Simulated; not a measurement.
# CuInTe2 at 2 levels of theory: results, times and hardware

The system is a crystal of composition CuInTe2. A run at the HSE06 level (4 atoms, 4×4×2 k mesh) took 32 s, on 4 threads of an Arm Neoverse V1. Every run below took under a minute.

Cell: 4 atoms, space group P-4m2, edges of 4.419, 4.419 and 6.222 Å, angles of 90°, 30.38 Å³ per atom. Single points with forces and stress, run with an electronic-structure code. Settings: plane waves to 420 eV with PAW; no spin polarisation. Each run used 4 threads of an Arm Neoverse V1.

| Method | k mesh | Gap (eV) | Pressure (GPa) | Largest force (eV/Å) | Wall time | Notes |
| --- | --- | --- | --- | --- | --- | --- |
| PBE | 4×4×4 | none | 1.6 | 0.103 | 1.9 s |  |
| HSE06 | 4×4×2 | 0.83 | 0.3 | 0.247 | 32 s | also fields on a grid |

No cost ratio is given, since the runs differ in settings.

The HSE06 run was launched with `dft run input.yaml --threads 4 --pin off --max-ram 3686MiB --backend cpu --events-out ev --progress --plain --runs-dir out`.

Times are wall-clock times, each measured once on a host shared with other jobs, which makes it rough. The program was a development build of December 2026, and later builds may differ in speed. Gaps are read on the k mesh, which can miss the band edges. Results belong to these settings; their convergence is not shown here.
